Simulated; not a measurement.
# C3H3F2N: results and run times by method

C3H3F2N (SMILES FCC1(F)C=N1) has 9 atoms, and is taken here as neutral and with spin multiplicity 1. A run at the CCSD(T)/def2-TZVPP level (228 basis functions) took 2.2 min, on 4 threads of an Arm Neoverse V1.

Neighbour distances: C–F 1.36 to 1.38 Å, C–N 1.26 to 1.48 Å, C–C 1.42 to 1.49 Å, C–H 1.08 to 1.09 Å. Single points, computed with an electronic-structure code. Each one ran with 4 threads of an Arm Neoverse V1.

| Method | Basis | Energy (hartree) | Correlation energy (hartree) | HOMO–LUMO gap (eV) | Dipole (D) | Wall time | Notes |
| --- | --- | --- | --- | --- | --- | --- | --- |
| PBE-D4 | def2-TZVPP (228 functions) | −370.24136 | – | 4.42 | 1.88 | 1.9 s | also forces |
| r²SCAN-D4 | def2-TZVPP (228 functions) | −370.45210 | – | 4.91 | 1.96 | 3.5 s | also forces |
| PBE0-D4 | def2-TZVPP (228 functions) | −370.24544 | – | 7.05 | – | 2.1 s |  |
| ωB97M-V | def2-TZVPP (228 functions) | −370.52431 | – | 11.69 | 2.01 | 8.0 s | also forces |
| ωB97X-V | def2-TZVPP (228 functions) | −370.51580 | – | 11.88 | – | 6.0 s |  |
| B2PLYP | def2-TZVPP (228 functions) | −370.38151 | – | – | – | 4.1 s | 6 frozen orbitals |
| MP2 | def2-QZVPP (432 functions) | −370.01772 | −1.25893 | – | – | 17 s | 6 frozen orbitals |
| CCSD(T) | def2-TZVPP (228 functions) | −369.97295 | −1.23023 | – | – | 2.2 min | 6 frozen orbitals |

On like hardware and at like settings, r²SCAN-D4/def2-TZVPP took about 1.8 times as long as PBE-D4/def2-TZVPP, and ωB97M-V/def2-TZVPP about 4.2 times. No ratio to PBE-D4/def2-TZVPP is drawn for the other higher levels, since the runs differ in settings.

The CCSD(T)/def2-TZVPP run was launched with `dft run in.yaml --threads 4 --pin off --events-out ev --progress --plain --max-ram 10444MiB`.

Times are wall-clock times, each measured once on a shared host, where other jobs can slow it. The program was a development build of December 2026, and later builds may differ in speed. Unless noted, its times include a search for a lower state from other starts. Results belong to these settings; their convergence is not shown here.
